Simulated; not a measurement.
# How long does CCSD(T) take for CH7OSSi?

CH7OSSi (SMILES C[SiH](O)[SH2+]) has 11 atoms, and is taken here with a charge of +1 and with spin multiplicity 1. A run at the CCSD(T)/def2-SVP level (99 basis functions) finished in 5.1 s, on 2 threads of an Arm Neoverse V1. Every run below took under ten seconds.

Neighbour distances include: Si–S 2.41 Å, Si–O 1.63 Å, Si–C 1.84 Å, S–H 1.36 Å. Single points, computed with an electronic-structure code. Each one ran with 2 threads of an Arm Neoverse V1.
- PBE0 (def2-TZVPD, 229 functions; also forces): 7.8 s; energy −804.70882 hartree, HOMO–LUMO gap 8.62 eV
- MP2 (def2-TZVPP, 244 functions; 12 frozen orbitals): 4.8 s; energy −803.88982 hartree, correlation energy −0.71670 hartree
- CCSD(T) (def2-SVP, 99 functions; 12 frozen orbitals): 5.1 s; energy −803.41476 hartree, correlation energy −0.63352 hartree

No ratio to PBE0/def2-TZVPD is drawn for MP2/def2-TZVPP or CCSD(T)/def2-SVP, since the runs differ in settings.

Another geometry was used too. Neighbour distances include: Si–S 2.49 Å, Si–O 1.59 Å, Si–C 1.88 Å, S–H 1.33 Å. Single point, run with an electronic-structure code. Settings: def2-SVP (99 functions); no search from other starts. r²SCAN-D4 took 1.8 s on 2 threads of an Arm Neoverse V1. Result: energy −804.59474 hartree.

The CCSD(T)/def2-SVP run was launched with `dft run input.yaml --threads 2 --pin off --max-ram 4350MiB --events-out events.jsonl --progress --plain --runs-dir runs`.

Each time is the wall time of a single run on a shared host, where other jobs can slow it. The program was a development build of December 2026, and later builds may differ in speed. Unless noted, its times include a search for a lower state from other starts. Results belong to these settings; their convergence is not shown here.
